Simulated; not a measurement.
Ge2Si7H14: results and run times by method

Ge2Si7H14 has 23 atoms, and is taken here as neutral and with spin multiplicity 1. A run at the CCSD(T)/def2-TZVPP level took 2.6 min, on one NVIDIA H100 GPU and 4 threads of an AMD EPYC 7R13 (Zen 3). Every run below took under five minutes.

Neighbour distances include: Ge–Ge 2.46 Å, Ge–Si 2.39 Å, Si–Si 2.35 Å, Ge–H 1.54 Å. Single points, computed with an electronic-structure code. Settings: def2-TZVPP. Hardware for each run: one NVIDIA H100 GPU and 4 threads of an AMD EPYC 7R13 (Zen 3).

Method     Energy (hartree)  Dipole (D)  Wall time  Notes
LDA        −6174.53908       0.18        4.2 s      also forces
PBE-D4     −6187.38759       0.21        4.1 s      also forces
B97M-V     −6187.75394       0.34        6.0 s      also forces
r²SCAN-D4  −6188.84972       0.15        6.1 s      also forces
B3LYP-D4   −6189.32642       0.16        4.8 s      also forces
PBE0-D4    −6187.70378       0.19        5.7 s      also forces
ωB97M-V    −6188.61779       0.17        7.8 s      also forces
B2PLYP     −6187.42226       –           5.4 s
MP2        −6182.91519       –           6.0 s
CCSD(T)    −6183.10245       –           2.6 min

No ratio to PBE-D4 is drawn for the higher levels, because of different settings or a GPU on a shared host.

Times are wall-clock times, each measured once on a host shared with other jobs, which makes it rough. Other jobs may have used the GPU too. The times of the program are those of a development build of December 2026. Unless noted, its times include a search for a lower state from other starts. The results hold for the settings shown, and need not be converged.
